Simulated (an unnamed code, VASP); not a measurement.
# How long does r²SCAN take for Cu2GeCl4?

The system is a crystal of composition Cu2GeCl4. A relaxation of cell and atoms at the r²SCAN+rVV10 level (7 atoms, 4×4×8 k mesh) needed 27 s in the unnamed code, on 4 threads of an Intel Xeon 6975P-C (Granite Rapids).

Starting cell: 7 atoms, space group P4/mmm, edges of 6.547, 6.547 and 3.043 Å, angles of 90°, 18.63 Å³ per atom. Relaxation of cell and atoms, run with the unnamed code. Settings: plane waves to 500 eV with PAW; a 4×4×8 k mesh; no spin polarisation. r²SCAN+rVV10 took 27 s on 4 threads of an Intel Xeon 6975P-C (Granite Rapids). Result: relaxed volume 19.09 Å³/atom, no gap.

The cell is the same as at the start above. Single point with forces and stress, run with VASP 6.6.1. Settings: plane waves to 600 eV with PAW (Cl, Cu, Ge_d); a 4×4×6 k mesh; no spin polarisation; PBEsol. Result: no gap, pressure 0.0 GPa.

The r²SCAN+rVV10 run was launched with `dft run input.yaml --threads 4 --pin off --max-ram 4608MiB --backend cpu --events-out ev --progress --plain --runs-dir out`.

Times are wall-clock times, each measured once on a shared host, where other jobs can slow it. The unnamed code was a development build of December 2026, and later builds may differ in speed. Results belong to these settings; their convergence is not shown here.
